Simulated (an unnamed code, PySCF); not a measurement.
# The cost of calculations on C6H5ClOS

C6H5ClOS (SMILES Cc1ccc(C(=O)Cl)s1) has 14 atoms, and is taken here as neutral and with spin multiplicity 1. A run at the CCSD(T)/def2-SVP level (159 basis functions) took 69 s in the unnamed code, on 4 threads of an Arm Neoverse V1.

Neighbour distances include: C–Cl 1.82 Å, C–S 1.73 to 1.75 Å, C–O 1.19 Å, C–C 1.38 to 1.50 Å. Single points, computed with the unnamed code. Each run used 4 threads of an Arm Neoverse V1.
- MP2 (def2-TZVPP, 371 functions; 17 frozen orbitals): 18 s; energy −1163.69384 hartree, correlation energy −1.55131 hartree
- CCSD(T) (def2-SVP, 159 functions; 17 frozen orbitals): 69 s; energy −1162.84174 hartree, correlation energy −1.34256 hartree

No cost ratio is given, since the runs differ in settings.

Another geometry was used too. Neighbour distances include: C–Cl 1.79 Å, C–S 1.72 to 1.74 Å, C–O 1.19 Å, C–C 1.37 to 1.48 Å. TDDFT calculation with polarisability and fields on a grid, computed with PySCF 2.14.0 (with in-house routines). Settings: def2-SVPD (237 functions); density fitting; PBE0 (8 singlets and 3 triplets). Result: lowest singlet excitation 4.50 eV, HOMO–LUMO gap 5.13 eV.

Neighbour distances include: C–Cl 1.79 Å, C–S 1.72 to 1.74 Å, C–O 1.19 Å, C–C 1.37 to 1.48 Å. Single point, computed with the unnamed code. Settings: def2-SVP (159 functions); no search from other starts. r²SCAN-D4 took 3.3 s on 4 threads of an Arm Neoverse V1. Result: energy −1164.55838 hartree.

The CCSD(T)/def2-SVP run was launched with `dft run input.yaml --threads 4 --pin off --max-ram 7830MiB --events-out events.jsonl --progress --plain --runs-dir runs`.

Times are wall-clock times, each measured once on a shared host, where other jobs can slow it. The unnamed code was a development build of December 2026, and later builds may differ in speed. Unless noted, its times include a search for a lower state from other starts. The results hold for the settings shown, and need not be converged.
